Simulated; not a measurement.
# Timings for C3H11BSi: RPBE and BHLYP

C3H11BSi has 16 atoms, and is taken here with a charge of +1 and with spin multiplicity 2. A run at the BHLYP-D3(BJ)/pcseg-2 level (308 basis functions) needed 17 s, on 4 threads of an Arm Neoverse V1.

Neighbour distances: Si–C 1.88 to 1.89 Å, B–Si 2.01 Å, C–H 1.09 Å, B–H 1.20 Å. Single points with forces, computed with an electronic-structure code. Settings: pcseg-2 (308 functions); unrestricted. Each run used 4 threads of an Arm Neoverse V1.

| Method | Energy (hartree) | Wall time |
| --- | --- | --- |
| RPBE-D4 | −435.02223 | 51 s |
| BHLYP-D3(BJ) | −434.91043 | 17 s |

No cost ratio is given, since the runs differ in settings.

The BHLYP-D3(BJ) run was launched with `dft run in.yaml --threads 4 --pin off --events-out ev --progress --plain --max-ram 10444MiB`.

Times are wall-clock times, each measured once on a shared host, where other jobs can slow it. The times of the program are those of a development build of December 2026. Unless noted, its times include a search for a lower state from other starts. The results hold for the settings shown, and need not be converged.
